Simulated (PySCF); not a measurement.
# Timings for C5H8F3N: KT3 and PBE0

C5H8F3N (SMILES CCC=NCC(F)(F)F) has 17 atoms, and is taken here as neutral and with spin multiplicity 1. A TDDFT calculation at the PBE0/def2-SVPD level (253 basis functions) needed 57 s in PySCF, on 1 thread of an Arm Neoverse V2. Every run below took under a minute.

Neighbour distances: C–F 1.33 to 1.34 Å, C–N 1.26 to 1.43 Å, C–C 1.49 to 1.53 Å, C–H 1.09 to 1.10 Å. TDDFT calculations with polarisability, computed with PySCF 2.14.0 (with in-house routines). Settings: density fitting. Each run used 1 thread of an Arm Neoverse V2.

| Method | Basis | Lowest singlet excitation (eV) | HOMO–LUMO gap (eV) | Wall time | Notes |
| --- | --- | --- | --- | --- | --- |
| KT3 | def2-SVP (166 functions) | 5.07 | 4.79 | 29 s | 1 singlet and 5 triplets |
| PBE0 | def2-SVPD (253 functions) | 5.11 | 7.09 | 57 s | 6 singlets and 2 triplets |

No ratio is drawn from the two times, since the runs differ in settings.

Times are wall-clock times, each measured once on a shared host, where other jobs can slow it. The results hold for the settings shown, and need not be converged.
